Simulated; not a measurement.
# How long does r²SCAN take for CH4SbSe?

CH4SbSe has 7 atoms, and is taken here as neutral and with spin multiplicity 2. A run at the r²SCAN-D4/def2-SVP level (92 basis functions) took 4.5 s, on 2 threads of an Arm Neoverse V1.

Neighbour distances: C–Sb 2.08 Å, C–Se 1.78 Å, Sb–H 1.71 Å, C–H 1.08 Å. No bond of normal length joins CH2SbSe, H and H, which come within 0.79 Å. Single points, run with an electronic-structure code. Settings: unrestricted. Hardware for each run: 2 threads of an Arm Neoverse V1.

| Method | Basis | Energy (hartree) | Wall time | Notes |
| --- | --- | --- | --- | --- |
| r²SCAN-D4 | def2-SVP (92 functions) | −2681.95404 | 4.5 s | no search from other starts; core potential |
| HF | STO-3G (54 functions) | −8664.55774 | 3.9 s |  |

No cost ratio is given, since the runs differ in settings. ⟨S²⟩ of the unrestricted determinant reaches 1.32, against 0.75 for a pure spin state.

The r²SCAN-D4/def2-SVP run was launched with `dft run input.yaml --threads 2 --pin off --max-ram 4350MiB --events-out events.jsonl --progress --plain --runs-dir runs`.

Times are wall-clock times, each measured once on a host shared with other jobs, which makes it rough. The program was a development build of December 2026, and later builds may differ in speed. Unless noted, its times include a search for a lower state from other starts. The results hold for the settings shown, and need not be converged.
